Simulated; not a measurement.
# The cost of calculations on BSi2NH8O

BSi2NH8O (SMILES OB([SiH3])N[SiH3]) has 13 atoms, and is taken here as neutral and with spin multiplicity 1. A run at the CCSD(T)/def2-TZVPP level (289 basis functions) took 4.3 min, on 4 threads of an Arm Neoverse V1. Every run below took under five minutes.

Neighbour distances include: Si–N 1.75 Å, B–Si 2.03 Å, B–O 1.37 Å, B–N 1.41 Å. Single points, run with an electronic-structure code. Each run used 4 threads of an Arm Neoverse V1.

| Method | Basis | Energy (hartree) | Correlation energy (hartree) | HOMO–LUMO gap (eV) | Dipole (D) | Wall time | Notes |
| --- | --- | --- | --- | --- | --- | --- | --- |
| PBE-D4 | def2-TZVPP (289 functions) | −738.31377 | – | 5.55 | 0.24 | 3.2 s | also forces |
| r²SCAN-D4 | def2-TZVPP (289 functions) | −738.67002 | – | 6.07 | 0.33 | 6.5 s | also forces |
| PBE0-D4 | def2-TZVPP (289 functions) | −738.38626 | – | 7.77 | – | 3.8 s |  |
| ωB97M-V | def2-TZVPP (289 functions) | −738.69564 | – | 11.85 | 0.40 | 15 s | also forces |
| ωB97X-V | def2-TZVPP (289 functions) | −738.67014 | – | 12.28 | – | 10 s |  |
| B2PLYP | def2-TZVPP (289 functions) | −738.44576 | – | – | – | 7.0 s | 13 frozen orbitals |
| MP2 | def2-QZVPP (551 functions) | −737.60686 | −0.86212 | – | – | 35 s | 13 frozen orbitals |
| CCSD(T) | def2-TZVPP (289 functions) | −737.61009 | −0.89118 | – | – | 4.3 min | 13 frozen orbitals |

With matching settings and hardware, r²SCAN-D4/def2-TZVPP took about 2.0 times as long as PBE-D4/def2-TZVPP, and ωB97M-V/def2-TZVPP about 4.7 times. No ratio to PBE-D4/def2-TZVPP is drawn for the other higher levels, since the runs differ in settings.

The CCSD(T)/def2-TZVPP run was launched with `dft run in.yaml --threads 4 --pin off --events-out ev --progress --plain --max-ram 10444MiB`.

Each time is the wall time of a single run on a host shared with other jobs, which makes it rough. The program was a development build of December 2026, and later builds may differ in speed. Unless noted, its times include a search for a lower state from other starts. The results hold for the settings shown, and need not be converged.
